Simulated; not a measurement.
La7InAl8O23 at 4 levels of theory: results, times and hardware

The system is a supercell of composition La7InAl8O23. A run at the HSE06 level (39 atoms, 1×1×1 shifted k mesh) finished in 54 s, on 8 threads of an Arm Neoverse V2. Every run below took under a minute.

Cell: 39 atoms, edges of 5.395, 10.789 and 10.789 Å, angles of 60.2°, 11.44 Å³ per atom. Single points with forces, run with an electronic-structure code. Settings: no spin polarisation. Each one ran with 8 threads of an Arm Neoverse V2.

Method  Basis                         k mesh         Gap (eV)  Largest force (eV/Å)  Wall time
LDA     PAW (an earlier set), 420 eV  1×1×1 shifted  3.10      0.275                 3.7 s
PBE     PAW (an earlier set), 420 eV  2×2×2 shifted  2.84      0.078                 12 s
r²SCAN  PAW (an earlier set), 500 eV  1×1×1 shifted  3.46      0.260                 8.0 s
HSE06   PAW (an earlier set), 420 eV  1×1×1 shifted  4.21      0.251                 54 s

At the same numerical settings on the same kind of machine, HSE06 took about 15 times as long as LDA. No ratio to LDA is drawn for r²SCAN, since the runs differ in settings. From LDA to HSE06 the gap goes from 3.10 to 4.21 eV. At one k point in this cell, the results of HSE06 may be off.

The HSE06 run was launched with:
    dft run input.yaml --threads 8 --pin off --max-ram 18841MiB --backend cpu --events-out ev --progress --plain --runs-dir out

Each time is the wall time of a single run on a host shared with other jobs, which makes it rough. The program was a development build of December 2026, and later builds may differ in speed. Gaps lie between the cell's highest filled and lowest empty level on the k mesh. The 1×1×1 and 2×2×2 meshes are coarse, and a denser one would cost more. The results hold for the settings shown, and need not be converged.
